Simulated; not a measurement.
# CuBS2: results and run times by method

The system is a crystal of composition CuBS2. A run at the HSE06 level (4 atoms, 6×6×2 k mesh) took 27 s, on 4 threads of an Arm Neoverse N1. Every run below took under a minute.

Cell: 4 atoms, space group P3m1, edges of 3.366, 3.366 and 5.889 Å, angles of 90°, 90° and 120°, 14.45 Å³ per atom. Single points with forces and stress, computed with an electronic-structure code. Settings: plane waves to 420 eV with PAW; no spin polarisation. Each run used 4 threads of an Arm Neoverse N1.
- PBE (6×6×4 mesh): 1.6 s; gap 0.09 eV, pressure 2.0 GPa, largest force 0.160 eV/Å
- HSE06 (6×6×2 mesh): 27 s; gap 0.80 eV, pressure 0.8 GPa, largest force 0.456 eV/Å

No cost ratio is given, since the runs differ in settings.

The HSE06 run was launched with `dft run input.yaml --threads 4 --pin off --max-ram 3686MiB --backend cpu --events-out ev --progress --plain --runs-dir out`.

Times are wall-clock times, each measured once on a host shared with other jobs, which makes it rough. The times of the program are those of a development build of December 2026. Gaps are read on the k mesh, which can miss the band edges. Results belong to these settings; their convergence is not shown here.
